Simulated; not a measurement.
# What r²SCAN and BHLYP cost for WH7Br

WH7Br has 9 atoms, and is taken here as neutral and with spin multiplicity 1. A geometry optimisation at the BHLYP-D4/def2-SVP level (99 basis functions) took 56 s, on 2 threads of an Intel Xeon Platinum 8259CL (Cascade Lake). Every run below took under a minute.

Neighbour distances at the start: W–H 1.62 to 1.72 Å, Br–H 1.49 Å. No bond of normal length joins WH6 and HBr, which come within 1.86 Å. Geometry optimisation, computed with an electronic-structure code. Settings: def2-SVP (99 functions); core potential. BHLYP-D4 took 56 s on 2 threads of an Intel Xeon Platinum 8259CL (Cascade Lake). Result: energy −2644.81868 hartree, dipole 5.31 D.

Neighbour distances at the start: W–H 1.64 to 1.72 Å, Br–H 1.50 Å. No bond of normal length joins WH6 and HBr, which come within 1.86 Å. Geometry optimisation, run with an electronic-structure code. Settings: def2-SVP (99 functions); core potential. r²SCAN took 32 s on 2 threads of an Intel Xeon Platinum 8488C (Sapphire Rapids). Result: energy −2645.01210 hartree, dipole 5.50 D.

The BHLYP-D4 run was launched with `dft run input.yaml --threads 2 --pin off --max-ram 3072MiB --backend cpu --events-out ev --progress --plain --runs-dir out`.

Times are wall-clock times, each measured once on a host shared with other jobs, which makes it rough. The program was a development build of December 2026, and later builds may differ in speed. Unless noted, its times include a search for a lower state from other starts. The results hold for the settings shown, and need not be converged.
